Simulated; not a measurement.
# CH5Cl2Si2 at 2 levels of theory: results, times and hardware

CH5Cl2Si2 has 10 atoms, and is taken here with a charge of +1 and with spin multiplicity 1. A run at the r²SCAN-D4/def2-SVP level (111 basis functions) finished in 1.1 s, on 2 threads of an Intel Xeon 6975P-C (Granite Rapids). Every run below took under ten seconds.

Neighbour distances: Si–Cl 1.92 Å, Si–C 1.71 to 1.80 Å, Cl–H 1.28 Å, Si–H 1.46 Å. No bond of normal length joins CH2ClSi2, HCl, H and H, which come within 0.78 Å. Single points, computed with an electronic-structure code. Each one ran with 2 threads of an Intel Xeon 6975P-C (Granite Rapids).
- r²SCAN-D4 (def2-SVP, 111 functions; no search from other starts): 1.1 s; energy −1539.45646 hartree, HOMO–LUMO gap 2.77 eV
- HF (STO-3G, 46 functions): 0.18 s; energy −1520.23790 hartree

No cost ratio is given, since the runs differ in settings.

The r²SCAN-D4/def2-SVP run was launched with `dft run input.yaml --threads 2 --pin off --max-ram 4350MiB --events-out events.jsonl --progress --plain --runs-dir runs`.

Times are wall-clock times, each measured once on a host shared with other jobs, which makes it rough. The program was a development build of December 2026, and later builds may differ in speed. Unless noted, its times include a search for a lower state from other starts. The results hold for the settings shown, and need not be converged.
